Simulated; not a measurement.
# The cost of calculations on CH5BeNS

CH5BeNS (SMILES C[NH+]1[BeH-][S]1) has 9 atoms, and is taken here as neutral and with spin multiplicity 1. A run at the r²SCAN-D4/def2-SVP level (80 basis functions) finished in 1.4 s, on 2 threads of an AMD EPYC 7R43 (Zen 3). Every run below took under ten seconds.

Neighbour distances include: N–S 1.79 Å, Be–S 1.93 Å, C–N 1.45 Å, Be–N 1.70 Å. Single points, run with an electronic-structure code. Hardware for each run: 2 threads of an AMD EPYC 7R43 (Zen 3).

| Method | Basis | Energy (hartree) | Wall time | Notes |
| --- | --- | --- | --- | --- |
| r²SCAN-D4 | def2-SVP (80 functions) | −508.50778 | 1.4 s | no search from other starts |
| HF | STO-3G (29 functions) | −501.72604 | 0.22 s |  |

No ratio is drawn from the two times, since the runs differ in settings.

The r²SCAN-D4/def2-SVP run was launched with `dft run input.yaml --threads 2 --pin off --max-ram 4350MiB --events-out events.jsonl --progress --plain --runs-dir runs`.

Times are wall-clock times, each measured once on a host shared with other jobs, which makes it rough. The program was a development build of December 2026, and later builds may differ in speed. Unless noted, its times include a search for a lower state from other starts. The results hold for the settings shown, and need not be converged.
